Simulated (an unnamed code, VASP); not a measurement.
# LiAlH4 at 2 levels of theory: results, times and hardware

The system is a crystal of composition LiAlH4. A relaxation of cell and atoms at the r²SCAN+rVV10 level (6 atoms, 6×6×6 k mesh) needed 3.4 min in the unnamed code, on 2 threads of an AMD EPYC (Zen 3).

Starting cell: 6 atoms, space group I-4, edges of 4.548 Å, angles of 109.7°, 109.7° and 108.9°, 12.07 Å³ per atom. Relaxation of cell and atoms, computed with the unnamed code. Settings: plane waves to 500 eV with PAW; a 6×6×6 k mesh; no spin polarisation. r²SCAN+rVV10 took 3.4 min on 2 threads of an AMD EPYC (Zen 3). Result: relaxed volume 13.51 Å³/atom, gap 5.38 eV.

The cell is the same as at the start above. Single point with forces and stress, run with VASP 6.6.1. Settings: plane waves to 750 eV with PAW (Al, H, Li_sv); an 8×8×8 k mesh; no spin polarisation; PBEsol with 1 MPI rank on an AMD EPYC (Zen 5). Result: gap 4.55 eV, pressure 0.0 GPa.

The r²SCAN+rVV10 run was launched with `dft run input.yaml --threads 2 --pin off --max-ram 2211MiB --backend cpu --events-out ev --progress --plain --runs-dir out`.

Times are wall-clock times, each measured once on a shared host, where other jobs can slow it. The times of the unnamed code are those of a development build of December 2026. Gaps are read on the k mesh, which can miss the band edges. Results belong to these settings; their convergence is not shown here.
